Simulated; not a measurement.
# C7H21GeNSi: results and run times by method

C7H21GeNSi (SMILES CC(C)(C)[N]([GeH3])[Si](C)(C)C) has 31 atoms, and is taken here as neutral and with spin multiplicity 1. A run at the CCSD(T)/def2-TZVPP level (632 basis functions) finished in 87 s, on one NVIDIA H100 GPU and 11 threads of an AMD EPYC 7R13 (Zen 3). Every run below took under five minutes.

Neighbour distances include: Ge–N 1.86 Å, Si–N 1.74 Å, Si–C 1.88 Å, C–N 1.48 Å. Single points, computed with an electronic-structure code. Each run used one NVIDIA H100 GPU and 11 threads of an AMD EPYC 7R13 (Zen 3).

| Method | Basis | Energy (hartree) | Correlation energy (hartree) | HOMO–LUMO gap (eV) | Dipole (D) | Wall time | Notes |
| --- | --- | --- | --- | --- | --- | --- | --- |
| LDA | def2-TZVPP (632 functions) | −2693.39840 | – | 4.85 | – | 13 s |  |
| BLYP-D4 | def2-TZVPP (632 functions) | −2700.73640 | – | 4.94 | – | 12 s |  |
| B97M-V | def2-TZVPP (632 functions) | −2700.38687 | – | 5.48 | – | 12 s |  |
| r²SCAN-D4 | def2-TZVPP (632 functions) | −2700.60366 | – | 5.67 | 0.79 | 12 s | also forces |
| BHLYP-D4 | def2-TZVPP (632 functions) | −2700.63646 | – | 8.97 | – | 8.0 s |  |
| HSE06-D4 | def2-TZVPP (632 functions) | −2700.03499 | – | 6.31 | – | 11 s |  |
| PBE0-D4 | def2-TZVPP (632 functions) | −2700.06467 | – | 7.07 | – | 6.5 s |  |
| B2PLYP | def2-TZVPP (632 functions) | −2700.02233 | – | – | – | 11 s | 22 frozen orbitals |
| MP2 | def2-QZVPP (1245 functions) | −2698.52867 | −2.22421 | – | – | 19 s | 22 frozen orbitals |
| RPA@PBE | def2-TZVPP (632 functions) | −2699.22398 | −3.11036 | – | – | 12 s | 22 frozen orbitals |
| CCSD(T) | def2-TZVPP (632 functions) | −2698.27860 | −2.04089 | – | – | 87 s | 22 frozen orbitals |

No ratio to LDA/def2-TZVPP is drawn for the higher levels, because of different settings or a GPU on a shared host.

The CCSD(T)/def2-TZVPP run was launched with `dft run in.yaml --threads 11 --pin off --events-out ev --progress --plain --max-ram 174080MiB --backend cuda --devices 0, --max-vram 75GiB`.

Each time is the wall time of a single run on a shared host, where other jobs can slow it. The times of the program are those of a development build of December 2026. Unless noted, its times include a search for a lower state from other starts. Results belong to these settings; their convergence is not shown here.
